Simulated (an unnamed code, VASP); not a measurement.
What r²SCAN cost for Mg2SbAs3

The system is a crystal of composition Mg2SbAs3. A relaxation of cell and atoms at the r²SCAN+rVV10 level (6 atoms, 12×12×2 k mesh) needed 2.6 min in the unnamed code, on 2 threads of an AMD EPYC 7R13 (Zen 3).

Starting cell: 6 atoms, space group P-3m1, edges of 3.874, 3.874 and 9.949 Å, angles of 90°, 90° and 120°, 21.55 Å³ per atom. Relaxation of cell and atoms, computed with the unnamed code. Settings: plane waves to 500 eV with PAW; a 12×12×2 k mesh; no spin polarisation. r²SCAN+rVV10 took 2.6 min on 2 threads of an AMD EPYC 7R13 (Zen 3). Result: relaxed volume 21.62 Å³/atom, no gap.

Another cell: 12 atoms, space group P2_1/m, edges of 3.865, 7.978 and 9.480 Å, angles of 91.6°, 90° and 119°, 21.30 Å³ per atom. Single point with forces and stress, computed with VASP 6.6.1. Settings: plane waves to 600 eV with PAW (As, Mg, Sb); a 6×6×2 k mesh; no spin polarisation; PBEsol. Result: no gap, pressure 0.1 GPa, largest force 0.023 eV/Å.

The r²SCAN+rVV10 run was launched with:
    dft run input.yaml --threads 2 --pin off --max-ram 29491MiB --backend cpu --events-out ev --progress --plain --runs-dir out

Times are wall-clock times, each measured once on a host shared with other jobs, which makes it rough. The unnamed code was a development build of December 2026, and later builds may differ in speed. The results hold for the settings shown, and need not be converged.
